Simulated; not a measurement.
# Si217 at 2 levels of theory: results, times and hardware

The system is a supercell of composition Si217 with a charge of +1 per cell. A run at the HSE06 level (217 atoms, 1×1×1 shifted k mesh) finished in 7.8 min, on one NVIDIA GB200 GPU and 8 threads of an Arm Neoverse V2. Every run below took under ten minutes.

Cell: 217 atoms, edges of 16.298 Å, angles of 90°, 19.95 Å³ per atom. Single point with forces, populations and analysis of states, run with an electronic-structure code. Settings: plane waves to 420 eV with PAW; a 1×1×1 shifted k mesh; spin-polarised; symmetry off. HSE06 took 7.8 min on one NVIDIA GB200 GPU and 8 threads of an Arm Neoverse V2. Result: largest force 0.450 eV/Å.

At one k point in this cell, the results of HSE06 may be off.

Starting cell: 217 atoms, edges of 16.298 Å, angles of 90°, 19.95 Å³ per atom. Its atoms' positions may differ from those above. Relaxation of the atoms, computed with an electronic-structure code. Further output: populations. Settings: plane waves to 420 eV with PAW; a 1×1×1 shifted k mesh; spin-polarised; symmetry off. PBEsol took 29 s on one NVIDIA GB200 GPU and 8 threads of an Arm Neoverse V2. Result: gap 0.06 eV, net moment 0.90 μB.

The HSE06 run was launched with `dft run in.yaml --threads 8 --pin off --max-ram 118750MiB --runs-dir r --events-out ev --progress --plain --backend cuda --devices 0, --max-vram 170GiB`.

Times are wall-clock times, each measured once on a shared host, where other jobs can slow it. Other jobs may have used the GPU too. The program was a development build of December 2026, and later builds may differ in speed. With spin, its times can include a search for a lower state. Gaps lie between the cell's highest filled and lowest empty level on the k mesh. Some runs may not have reached the lowest state. Results belong to these settings; their convergence is not shown here.
